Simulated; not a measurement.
# SnNH3F2: results and run times by method

SnNH3F2 (SMILES [NH2][SnH]([F])[F]) has 7 atoms, and is taken here as neutral and with spin multiplicity 1. A run at the CCSD(T)/def2-TZVP level (161 basis functions) finished in 88 s, on 2 threads of an Arm Neoverse V1.

Neighbour distances: Sn–F 1.94 Å, Sn–N 2.02 Å, Sn–H 1.70 Å, N–H 1.02 Å. Single points, run with an electronic-structure code. Settings: core potential. Each run used 2 threads of an Arm Neoverse V1.

| Method | Basis | Energy (hartree) | Correlation energy (hartree) | HOMO–LUMO gap (eV) | Dipole (D) | Wall time | Notes |
| --- | --- | --- | --- | --- | --- | --- | --- |
| PBE0 | def2-TZVPD (200 functions) | −470.47837 | – | 6.96 | 2.49 | 6.9 s | also forces |
| CCSD(T) | def2-TZVP (161 functions) | −469.67339 | −1.07012 | – | – | 88 s | 7 frozen orbitals |

No ratio is drawn from the two times, since the runs differ in settings.

Another geometry was used too. Neighbour distances: Sn–F 1.94 Å, Sn–N 2.00 Å, Sn–H 1.66 Å, N–H 1.02 Å. Single point, computed with an electronic-structure code. Settings: def2-SVP (83 functions); no search from other starts; core potential. r²SCAN-D4 took 1.4 s on 2 threads of an Arm Neoverse V1. Result: energy −470.34795 hartree.

The CCSD(T)/def2-TZVP run was launched with `dft run input.yaml --threads 2 --pin off --max-ram 4350MiB --events-out events.jsonl --progress --plain --runs-dir runs`.

Times are wall-clock times, each measured once on a host shared with other jobs, which makes it rough. The program was a development build of December 2026, and later builds may differ in speed. Unless noted, its times include a search for a lower state from other starts. The results hold for the settings shown, and need not be converged.
